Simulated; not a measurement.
GeNH5F2 at 2 levels of theory: results, times and hardware

GeNH5F2 has 9 atoms, and is taken here as neutral and with spin multiplicity 1. A geometry optimisation at the B3LYP/def2-SVP level (99 basis functions) took 1.8 min, on 2 threads of an Arm Neoverse V1.

Neighbour distances at the start include: Ge–F 1.73 to 1.74 Å, Ge–N 1.87 Å, Ge–H 1.52 Å, N–H 1.01 to 1.02 Å. No bond of normal length joins GeNH3F2 and H2, which come within 2.04 Å. Geometry optimisation, computed with an electronic-structure code. Settings: def2-SVP (99 functions). B3LYP took 1.8 min on 2 threads of an Arm Neoverse V1. Result: energy −2334.09021 hartree, dipole 2.97 D.

Neighbour distances at the start include: Ge–F 1.76 to 1.78 Å, Ge–N 1.88 Å, Ge–H 1.54 Å, N–H 1.02 Å. No bond of normal length joins GeNH3F2 and H2, which come within 1.95 Å. Geometry optimisation, run with an electronic-structure code. Settings: def2-mTZVP (108 functions). BLYP took 13 s on 4 threads of an Intel Xeon 6975P-C (Granite Rapids). Result: energy −2334.63023 hartree, dipole 2.79 D.

The B3LYP/def2-SVP run was launched with:
    dft run input.yaml --threads 2 --pin off --max-ram 3072MiB --backend cpu --events-out ev --progress --plain --runs-dir out

Each time is the wall time of a single run on a shared host, where other jobs can slow it. The times of the program are those of a development build of December 2026. Unless noted, its times include a search for a lower state from other starts. The results hold for the settings shown, and need not be converged.
